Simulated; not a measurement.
The cost of calculations on CH5AlCl2Si

CH5AlCl2Si (SMILES [SiH3][CH2][Al]([Cl])[Cl]) has 10 atoms, and is taken here as neutral and with spin multiplicity 3, which need not be its ground state. A run at the PBE0/def2-TZVPD level (260 basis functions) needed 57 s, on 2 threads of an Arm Neoverse V2. Every run below took under a minute.

Neighbour distances include: Al–Cl 2.10 Å, Si–C 1.89 Å, Al–C 1.93 Å, Si–H 1.49 Å. Single point, run with an electronic-structure code. Settings: def2-TZVPD (260 functions); unrestricted. PBE0 took 57 s on 2 threads of an Arm Neoverse V2. Result: energy −1492.84710 hartree.

Another geometry was used too. Neighbour distances include: Al–Cl 2.04 Å, Si–C 1.91 Å, Al–C 1.99 Å, Si–H 1.46 to 1.47 Å. Single point, computed with an electronic-structure code. Settings: def2-SVP (111 functions); unrestricted; no search from other starts. r²SCAN-D4 took 3.9 s on 2 threads of an Arm Neoverse V2. Result: energy −1492.75785 hartree.

The PBE0/def2-TZVPD run was launched with:
    dft run input.yaml --threads 2 --pin off --max-ram 4350MiB --events-out events.jsonl --progress --plain --runs-dir runs

Each time is the wall time of a single run on a shared host, where other jobs can slow it. The times of the program are those of a development build of December 2026. Unless noted, its times include a search for a lower state from other starts. The results hold for the settings shown, and need not be converged.
